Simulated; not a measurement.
The cost of calculations on Mg31S33

The system is a supercell of composition Mg31S33 with a charge of +3 per cell. A run at the HSE06 level (64 atoms, 1×1×1 shifted k mesh) needed 29 s, on one NVIDIA GB200 GPU and 8 threads of an Arm Neoverse V2. Every run below took under a minute.

Cell: 64 atoms, edges of 10.364 Å, angles of 90°, 17.39 Å³ per atom. Single point with forces, populations and analysis of states, computed with an electronic-structure code. Settings: plane waves to 420 eV with PAW; a 1×1×1 shifted k mesh; spin-polarised; symmetry off. HSE06 took 29 s on one NVIDIA GB200 GPU and 8 threads of an Arm Neoverse V2. Result: largest force 0.577 eV/Å.

At one k point in this cell, the results of HSE06 may be off. The forces show that the atoms are well away from equilibrium.

Starting cell: 64 atoms, edges of 10.364 Å, angles of 90°, 17.39 Å³ per atom. Its atoms' positions may differ from those above. Relaxation of the atoms, run with an electronic-structure code. Further output: populations. Settings: plane waves to 420 eV with PAW; a 1×1×1 shifted k mesh; spin-polarised; symmetry off. PBEsol took 7.8 s on one NVIDIA GB200 GPU and 8 threads of an Arm Neoverse V2. Result: no gap, net moment 0.86 μB.

The HSE06 run was launched with:
    dft run in.yaml --threads 8 --pin off --max-ram 118750MiB --runs-dir r --events-out ev --progress --plain --backend cuda --devices 0, --max-vram 170GiB

Times are wall-clock times, each measured once on a shared host, where other jobs can slow it. Other jobs may have used the GPU too. The times of the program are those of a development build of December 2026. With spin, its times can include a search for a lower state. The 1×1×1 mesh is coarse, and a denser one would cost more. The results hold for the settings shown, and need not be converged.
